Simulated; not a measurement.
# The cost of calculations on BH2O2

BH2O2 (SMILES O.[B][O]) has 5 atoms, and is taken here as neutral and with spin multiplicity 2. A run at the r²SCAN-D4/def2-SVP level (52 basis functions) took 1.2 s, on 1 thread of an Arm Neoverse V2.

Neighbour distances: B–O 1.19 Å, O–H 0.96 Å. No bond of normal length joins BO and H2O, which come within 2.34 Å. Single points, run with an electronic-structure code. Settings: unrestricted. Hardware for each run: 1 thread of an Arm Neoverse V2.
- r²SCAN-D4 (def2-SVP, 52 functions; no search from other starts): 1.2 s; energy −176.23300 hartree
- HF (STO-3G, 17 functions): 0.08 s; energy −173.14335 hartree

No ratio is drawn from the two times, since the runs differ in settings.

The r²SCAN-D4/def2-SVP run was launched with `dft run input.yaml --threads 1 --pin off --max-ram 2610MiB --events-out events.jsonl --progress --plain --runs-dir runs`.

Times are wall-clock times, each measured once on a shared host, where other jobs can slow it. The times of the program are those of a development build of December 2026. Unless noted, its times include a search for a lower state from other starts. Results belong to these settings; their convergence is not shown here.
